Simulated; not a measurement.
# The cost of calculations on CH4AuInO

CH4AuInO has 8 atoms, and is taken here as neutral and with spin multiplicity 3, which need not be its ground state. A run at the PBE0/def2-TZVPD level (212 basis functions) finished in 40 s, on 2 threads of an Intel Xeon at 2.7 GHz. Every run below took under a minute.

Neighbour distances include: Au–In 2.93 Å, Au–O 2.16 Å, Au–C 2.02 Å, In–O 2.17 Å. Single point, run with an electronic-structure code. Settings: def2-TZVPD (212 functions); unrestricted; core potential. PBE0 took 40 s on 2 threads of an Intel Xeon at 2.7 GHz. Result: energy −441.47556 hartree.

Another geometry was used too. Neighbour distances include: Au–In 2.91 Å, Au–O 2.15 Å, Au–C 2.01 Å, In–O 2.09 Å. Single point, run with an electronic-structure code. Settings: def2-SVP (106 functions); unrestricted; no search from other starts; core potential. r²SCAN-D4 took 8.4 s on 2 threads of an Intel Xeon at 2.7 GHz. Result: energy −441.51991 hartree.

The PBE0/def2-TZVPD run was launched with `dft run input.yaml --threads 2 --pin off --max-ram 4350MiB --events-out events.jsonl --progress --plain --runs-dir runs`.

Times are wall-clock times, each measured once on a shared host, where other jobs can slow it. The times of the program are those of a development build of December 2026. Unless noted, its times include a search for a lower state from other starts. Results belong to these settings; their convergence is not shown here.
